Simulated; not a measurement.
# C8H12Hf: results and run times by method

C8H12Hf has 21 atoms, and is taken here as neutral and with spin multiplicity 3, which need not be its ground state. A run at the PBE0-D4/def2-TZVP level (360 basis functions) needed 35 s, on 4 threads of an Arm Neoverse V2, building on an earlier run.

Neighbour distances: Hf–C 2.19 to 2.80 Å, C–C 1.34 to 1.42 Å, Hf–H 2.53 Å, C–H 1.10 to 1.11 Å. Single points, run with an electronic-structure code. Settings: def2-TZVP (360 functions); unrestricted; no search from other starts; core potential; started from an earlier run. Each run used 4 threads of an Arm Neoverse V2.

| Method | Energy (hartree) | Wall time |
| --- | --- | --- |
| PBE-D4 | −359.60800 | 12 s |
| r²SCAN-D4 | −359.84405 | 27 s |
| BHLYP-D4 | −359.71608 | 37 s |
| PBE0-D4 | −359.60979 | 35 s |

No ratio to PBE-D4 is drawn for r²SCAN-D4, BHLYP-D4 or PBE0-D4, because of a start from an earlier run.

The PBE0-D4 run was launched with `dft run in.yaml --threads 4 --pin off --events-out ev --progress --plain --max-ram 4787MiB`.

Times are wall-clock times, each measured once on a host shared with other jobs, which makes it rough. The program was a development build of December 2026, and later builds may differ in speed. The results hold for the settings shown, and need not be converged.
